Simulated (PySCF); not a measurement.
# How long does G₀W₀@PBE0 take for VOClF2?

The system is VOClF2 in a periodic box. A run at the G₀W₀@PBE0 level (5 atoms, 1×1×1 k mesh) needed 54 s in PySCF, on 2 threads of an Intel Xeon Platinum 8488C (Sapphire Rapids), building on an earlier run. Every run below took under a minute.

Cell: 5 atoms, edges of 12.000 Å, angles of 90°. Single points, computed with PySCF 2.14.0. Settings: Gaussian basis 6-31g* (all-electron); a 1×1×1 k mesh; no spin polarisation; integrals read from an earlier run. Each one ran with 2 threads of an Intel Xeon Platinum 8488C (Sapphire Rapids).
- RPA@PBE (13 frozen bands; time includes a second solve with a finite-size correction): 55 s; correlation energy −8.715 eV/atom
- G₀W₀@PBE0 (13 frozen bands): 54 s; gap 9.93 eV

No cost ratio is given, because of a start from an earlier run. The 9.93 eV of G₀W₀@PBE0 is a quasiparticle gap; its starting point has 5.83 eV.

The G₀W₀@PBE0 run was launched with `OMP_NUM_THREADS=2 python -u run.py > log`.

Times are wall-clock times, each measured once on a host shared with other jobs, which makes it rough. Gaps lie between the cell's highest filled and lowest empty level on the k mesh. The results hold for the settings shown, and need not be converged.
